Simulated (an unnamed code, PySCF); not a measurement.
# How long does CCSD(T) take for CH7NSiZn?

CH7NSiZn has 11 atoms, and is taken here as neutral and with spin multiplicity 1. A run at the CCSD(T)/def2-QZVPP level (482 basis functions) took 59 s in the unnamed code, on one NVIDIA H100 GPU and 2 threads of an AMD EPYC 7R13 (Zen 3).

Neighbour distances include: Zn–N 1.83 Å, Zn–C 1.93 Å, Si–N 1.72 Å, Si–H 1.50 Å. Single points, computed with the unnamed code.

| Method | Basis | Energy (hartree) | Dipole (D) | Wall time | Hardware | Notes |
| --- | --- | --- | --- | --- | --- | --- |
| LDA | def2-TZVPP | −2161.11818 | 1.77 | 0.49 s | 8 threads, AMD EPYC 9R45 (Zen 5) | also forces |
| PBE-D4 | def2-TZVPP | −2165.49141 | 1.80 | 0.64 s | 8 threads, AMD EPYC 9R45 (Zen 5) | also forces |
| B97M-V | def2-TZVPP | −2165.59533 | 1.98 | 1.8 s | 8 threads, AMD EPYC 9R45 (Zen 5) | also forces |
| r²SCAN-D4 | def2-TZVPP | −2165.93879 | 1.82 | 0.98 s | 8 threads, AMD EPYC 9R45 (Zen 5) | also forces |
| B3LYP-D4 | def2-TZVPP | −2166.12862 | 1.78 | 1.1 s | 8 threads, AMD EPYC 9R45 (Zen 5) | also forces |
| PBE0-D4 | def2-TZVPP | −2165.55026 | 1.80 | 1.1 s | 8 threads, AMD EPYC 9R45 (Zen 5) | also forces |
| ωB97M-V | def2-TZVPP | −2165.85993 | 1.79 | 2.2 s | 8 threads, AMD EPYC 9R45 (Zen 5) | also forces |
| B2PLYP | def2-TZVPP | −2165.55054 | – | 1.2 s | 8 threads, AMD EPYC 9R45 (Zen 5) |  |
| MP2 | def2-TZVPP | −2164.24289 | – | 0.89 s | 8 threads, AMD EPYC 9R45 (Zen 5) |  |
| CCSD(T) | def2-TZVPP | −2164.26912 | – | 25 s | 8 threads, AMD EPYC 9R45 (Zen 5) |  |
| CCSD(T) | def2-QZVPP (482 functions) | −2164.70460 | – | 59 s | 1 × NVIDIA H100 + 2 threads, AMD EPYC 7R13 (Zen 3) |  |

On like hardware and at like settings, ωB97M-V/def2-TZVPP took about 1.3 times as long as B97M-V/def2-TZVPP. No ratio to B97M-V/def2-TZVPP is drawn for some of the others, since the runs differ in hardware or settings.

Another geometry was used too. Neighbour distances include: Zn–N 1.83 Å, Zn–C 1.92 Å, Si–N 1.71 Å, Si–H 1.49 Å. Single points, run with PySCF 2.14.0. Settings: def2-TZVPP (266 functions); density fitting. Hardware for each run: 2 threads of an Intel Xeon Platinum 8259CL (Cascade Lake).

| Method | Energy (hartree) | HOMO–LUMO gap (eV) | Dipole (D) | Notes |
| --- | --- | --- | --- | --- |
| PBE-D4 | −2165.49132 | 4.58 | 1.81 |  |
| r²SCAN-D4 | −2165.93935 | 5.22 | 1.83 |  |
| PBE0-D4 | −2165.55080 | 6.65 | 1.81 |  |
| PBE-QIDH | −2165.30207 | – | – | 12 frozen orbitals |

The PBE-QIDH/def2-TZVPP run was launched with `python input.py`.

Times are wall-clock times, each measured once on a host shared with other jobs, which makes it rough. Other jobs may have used the GPU too. The times of the unnamed code are those of a development build of December 2026. Unless noted, its times include a search for a lower state from other starts. The results hold for the settings shown, and need not be converged.
